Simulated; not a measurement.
What HF and r²SCAN cost for C5H7FO2

C5H7FO2 (SMILES CC(=O)OC=CCF) has 15 atoms, and is taken here as neutral and with spin multiplicity 1. A run at the r²SCAN-D4/def2-SVP level (147 basis functions) finished in 1.6 s, on 4 threads of an Arm Neoverse V2.

Neighbour distances: C–F 1.37 Å, C–O 1.20 to 1.37 Å, C–C 1.32 to 1.51 Å, C–H 1.08 to 1.10 Å. Single points, computed with an electronic-structure code. Hardware for each run: 4 threads of an Arm Neoverse V2.

Method     Basis                     Energy (hartree)  Wall time  Notes
r²SCAN-D4  def2-SVP (147 functions)  −444.44763        1.6 s      no search from other starts
HF         STO-3G (47 functions)     −436.77255        0.16 s

No ratio is drawn from the two times, since the runs differ in settings.

The r²SCAN-D4/def2-SVP run was launched with:
    dft run input.yaml --threads 4 --pin off --max-ram 7830MiB --events-out events.jsonl --progress --plain --runs-dir runs

Each time is the wall time of a single run on a host shared with other jobs, which makes it rough. The program was a development build of December 2026, and later builds may differ in speed. Unless noted, its times include a search for a lower state from other starts. Results belong to these settings; their convergence is not shown here.
